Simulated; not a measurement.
# CH3BSi: results and run times by method

CH3BSi has 6 atoms, and is taken here as neutral and with spin multiplicity 1. A run at the CCSD(T)/def2-TZVPP level (146 basis functions) needed 9.0 s, on 2 threads of an Arm Neoverse V2. Every run below took under ten seconds.

Neighbour distances: B–Si 1.85 Å, B–C 1.42 Å, Si–H 1.65 Å, C–H 1.09 Å. Single points, run with an electronic-structure code. Settings: def2-TZVPP (146 functions). Hardware for each run: 2 threads of an Arm Neoverse V2.

| Method | Energy (hartree) | Correlation energy (hartree) | HOMO–LUMO gap (eV) | Wall time | Notes |
| --- | --- | --- | --- | --- | --- |
| PBE-D4 | −353.92589 | – | – | 1.1 s |  |
| r²SCAN-D4 | −354.09215 | – | – | 2.4 s |  |
| B3LYP-D4 | −354.19929 | – | – | 1.4 s |  |
| PBE0-D4 | −353.95496 | – | 3.76 | 1.5 s |  |
| ωB97M-V | −354.10582 | – | – | 4.8 s |  |
| CCSD(T) | −353.55521 | −0.42703 | – | 9.0 s | 7 frozen orbitals |

On like hardware and at like settings, r²SCAN-D4 took about 2.2 times as long as PBE-D4, ωB97M-V about 4.4 times and CCSD(T) about 8.2 times.

The CCSD(T) run was launched with `dft run in.yaml --threads 2 --pin off --events-out ev --progress --plain --max-ram 4352MiB`.

Each time is the wall time of a single run on a host shared with other jobs, which makes it rough. The program was a development build of December 2026, and later builds may differ in speed. Unless noted, its times include a search for a lower state from other starts. The results hold for the settings shown, and need not be converged.
